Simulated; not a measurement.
CHCl2Si at 4 levels of theory: results, times and hardware

CHCl2Si (SMILES [CH-]=[Si](Cl)Cl) has 5 atoms, and is taken here with a charge of −1 and with spin multiplicity 1. A run at the CCSD(T)/def2-SVPD level (106 basis functions) finished in 13 s, on 1 thread of an Intel Xeon 6975P-C (Granite Rapids). Every run below took under a minute.

Neighbour distances: Si–Cl 2.13 to 2.21 Å, Si–C 1.70 Å, C–H 1.11 Å. Single points, run with an electronic-structure code. Each run used 1 thread of an Intel Xeon 6975P-C (Granite Rapids).

Method   Basis                        Energy (hartree)  Correlation energy (hartree)  Wall time  Notes
MP2      def2-TZVPPD (204 functions)  −1247.11402       −0.68327                      6.6 s      16 frozen orbitals
CCSD(T)  def2-SVPD (106 functions)    −1246.59190       −0.60839                      13 s       16 frozen orbitals

No cost ratio is given, since the runs differ in settings.

Another geometry was used too. Neighbour distances: Si–Cl 2.04 Å, Si–C 1.67 Å, C–H 1.07 Å. Single point, computed with an electronic-structure code. Settings: def2-TZVPD (181 functions); no search from other starts. PBE0 took 2.7 s on 2 threads of an Intel Xeon Platinum 8259CL (Cascade Lake). Result: energy −1248.20012 hartree.

Another geometry was used too. Neighbour distances: Si–Cl 2.12 to 2.20 Å, Si–C 1.72 Å, C–H 1.10 Å. Single point, run with an electronic-structure code. Settings: def2-SVPD (106 functions); no search from other starts. r²SCAN-D4 took 1.6 s on 1 thread of an Intel Xeon 6975P-C (Granite Rapids). Result: energy −1248.14477 hartree, HOMO–LUMO gap 2.89 eV.

The CCSD(T)/def2-SVPD run was launched with:
    dft run input.yaml --threads 1 --pin off --max-ram 2610MiB --events-out events.jsonl --progress --plain --runs-dir runs

Each time is the wall time of a single run on a shared host, where other jobs can slow it. The times of the program are those of a development build of December 2026. Unless noted, its times include a search for a lower state from other starts. Results belong to these settings; their convergence is not shown here.
